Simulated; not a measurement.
The cost of calculations on Zn15CO16

The system is a supercell of composition Zn15CO16. A run at the HSE06 level (32 atoms, 1×1×1 shifted k mesh) needed 27 s, on 8 threads of an Intel Xeon Platinum 8488C (Sapphire Rapids), building on an earlier run. Every run below took under a minute.

Cell: 32 atoms, edges of 6.560, 6.560 and 10.588 Å, angles of 90°, 90° and 120°, 12.33 Å³ per atom. Single points with forces, run with an electronic-structure code. Settings: a 1×1×1 shifted k mesh; no spin polarisation. Each run used 8 threads of an Intel Xeon Platinum 8488C (Sapphire Rapids).

Method  Basis                         Gap (eV)  Largest force (eV/Å)  Wall time  Notes
PBE     PAW (an earlier set), 550 eV  2.73      0.024                 4.4 s
r²SCAN  PAW (an earlier set), 500 eV  3.14      0.194                 4.2 s
HSE06   PAW (an earlier set), 420 eV  4.27      0.708                 27 s       started from an earlier run; also populations and analysis of states

No ratio to PBE is drawn for r²SCAN or HSE06, since the runs differ in settings. At one k point in this cell, the results of HSE06 may be off.

The HSE06 run was launched with:
    dft run input.yaml --threads 8 --pin off --max-ram 18841MiB --backend cpu --events-out ev --progress --plain --runs-dir out

Each time is the wall time of a single run on a shared host, where other jobs can slow it. The times of the program are those of a development build of December 2026. Gaps lie between the cell's highest filled and lowest empty level on the k mesh. The 1×1×1 mesh is coarse, and a denser one would cost more. Results belong to these settings; their convergence is not shown here.
